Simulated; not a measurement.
# Timings for CHGeO: r²SCAN, CCSD(T) and more

CHGeO (SMILES [CH]1=[Ge+][O]1) has 4 atoms, and is taken here with a charge of +1 and with spin multiplicity 1. A run at the CCSD(T)/def2-TZVPP level (124 basis functions) took 23 s, on 1 thread of an AMD EPYC (Zen 3).

Neighbour distances: Ge–O 2.05 Å, Ge–C 2.00 Å, C–O 1.25 Å, C–H 1.10 Å. Single points, run with an electronic-structure code. Each one ran with 1 thread of an AMD EPYC (Zen 3).
- PBE0 (def2-TZVPD, 140 functions; also forces): 11 s; energy −2190.24556 hartree, HOMO–LUMO gap 4.56 eV
- CCSD(T) (def2-TZVPP, 124 functions; 11 frozen orbitals): 23 s; energy −2189.02388 hartree, correlation energy −0.61719 hartree

No cost ratio is given, since the runs differ in settings.

Another geometry was used too. Neighbour distances: Ge–O 1.98 Å, Ge–C 2.01 Å, C–O 1.24 Å, C–H 1.11 Å. Single point, run with an electronic-structure code. Settings: def2-SVP (65 functions); no search from other starts. r²SCAN-D4 took 2.7 s on 1 thread of an AMD EPYC (Zen 3). Result: energy −2190.16686 hartree.

The CCSD(T)/def2-TZVPP run was launched with `dft run input.yaml --threads 1 --pin off --max-ram 2610MiB --events-out events.jsonl --progress --plain --runs-dir runs`.

Each time is the wall time of a single run on a host shared with other jobs, which makes it rough. The times of the program are those of a development build of December 2026. Unless noted, its times include a search for a lower state from other starts. Results belong to these settings; their convergence is not shown here.
